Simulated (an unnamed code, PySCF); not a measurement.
# The cost of calculations on C6H8P2

C6H8P2 (SMILES Cc1cc(C)pcp1) has 16 atoms, and is taken here as neutral and with spin multiplicity 1. A run at the CCSD(T)/def2-SVP level (160 basis functions) needed 44 s in the unnamed code, on 4 threads of an Arm Neoverse V2.

Neighbour distances: C–P 1.73 to 1.76 Å, C–C 1.40 to 1.51 Å, C–H 1.10 Å. Single points, run with the unnamed code. Each one ran with 4 threads of an Arm Neoverse V2.

| Method | Basis | Energy (hartree) | Correlation energy (hartree) | Wall time | Notes |
| --- | --- | --- | --- | --- | --- |
| MP2 | def2-TZVPP (382 functions) | −914.69353 | −1.28217 | 17 s | 16 frozen orbitals |
| CCSD(T) | def2-SVP (160 functions) | −914.08248 | −1.15903 | 44 s | 16 frozen orbitals |

No cost ratio is given, since the runs differ in settings.

Another geometry was used too. Neighbour distances: C–P 1.73 to 1.75 Å, C–C 1.38 to 1.50 Å, C–H 1.09 Å. NMR calculation with field gradients, run with PySCF 2.14.0 (with in-house routines). Settings: pcSseg-1 (190 functions); density fitting; PBE0. Result: mean C shielding 61.1 ppm, mean H shielding 27.01 ppm, HOMO–LUMO gap 5.06 eV.

Neighbour distances: C–P 1.73 to 1.75 Å, C–C 1.38 to 1.50 Å, C–H 1.09 Å. Single point, computed with the unnamed code. Settings: def2-SVP (160 functions); no search from other starts. r²SCAN-D4 took 2.1 s on 4 threads of an Arm Neoverse V2. Result: energy −915.57194 hartree.

The CCSD(T)/def2-SVP run was launched with `dft run input.yaml --threads 4 --pin off --max-ram 7830MiB --events-out events.jsonl --progress --plain --runs-dir runs`.

Times are wall-clock times, each measured once on a host shared with other jobs, which makes it rough. The unnamed code was a development build of December 2026, and later builds may differ in speed. Unless noted, its times include a search for a lower state from other starts. The results hold for the settings shown, and need not be converged.
